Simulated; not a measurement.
# How long does CCSD(T) take for B2Sb3?

B2Sb3 has 5 atoms, and is taken here with a charge of −1 and with spin multiplicity 1. A run at the CCSD(T)/def2-SVPD level (136 basis functions) finished in 17 s, on 4 threads of an Arm Neoverse V2, building on an earlier run. Every run below took under a minute.

Neighbour distances: Sb–Sb 2.89 Å, B–Sb 2.22 to 2.43 Å. Single points, run with an electronic-structure code. Settings: no search from other starts. Hardware for each run: 4 threads of an Arm Neoverse V2.

| Method | Basis | Energy (hartree) | Correlation energy (hartree) | HOMO–LUMO gap (eV) | Wall time | Notes |
| --- | --- | --- | --- | --- | --- | --- |
| PBE-D4 | def2-TZVPD (242 functions) | −770.45238 | – | 1.53 | 3.8 s | core potential; started from an earlier run; also forces |
| r²SCAN-D4 | def2-TZVPD (242 functions) | −770.77192 | – | 1.81 | 7.5 s | core potential; started from an earlier run |
| HF | STO-3G (91 functions) | −18802.60807 | – | 7.93 | 1.4 s |  |
| HSE06-D4 | def2-TZVPD (242 functions) | −770.47108 | – | 2.16 | 6.0 s | core potential; started from an earlier run |
| PBE0-D4 | def2-TZVPD (242 functions) | −770.47846 | – | 2.87 | 7.0 s | core potential; started from an earlier run |
| r²SCANh-D4 | def2-TZVPD (242 functions) | −770.73101 | – | 2.31 | 9.5 s | core potential; started from an earlier run |
| MP2 | def2-TZVPD (242 functions) | −768.43974 | −1.32159 | – | 7.5 s | 14 frozen orbitals; core potential; started from an earlier run |
| RPA@PBE | def2-TZVPD (242 functions) | −768.80493 | −1.74217 | – | 11 s | 14 frozen orbitals; core potential; started from an earlier run |
| CCSD(T) | def2-SVPD (136 functions) | −767.67217 | −0.63366 | – | 17 s | 14 frozen orbitals; core potential; started from an earlier run |

No ratio to PBE-D4/def2-TZVPD is drawn for the higher levels, since the runs differ in settings. The highest filled level lies above zero in at least one run, where the extra charge is then held only by the finite basis.

The CCSD(T)/def2-SVPD run was launched with `dft run in.yaml --threads 4 --pin off --events-out ev --progress --plain --max-ram 4787MiB`.

Times are wall-clock times, each measured once on a host shared with other jobs, which makes it rough. The times of the program are those of a development build of December 2026. Results belong to these settings; their convergence is not shown here.
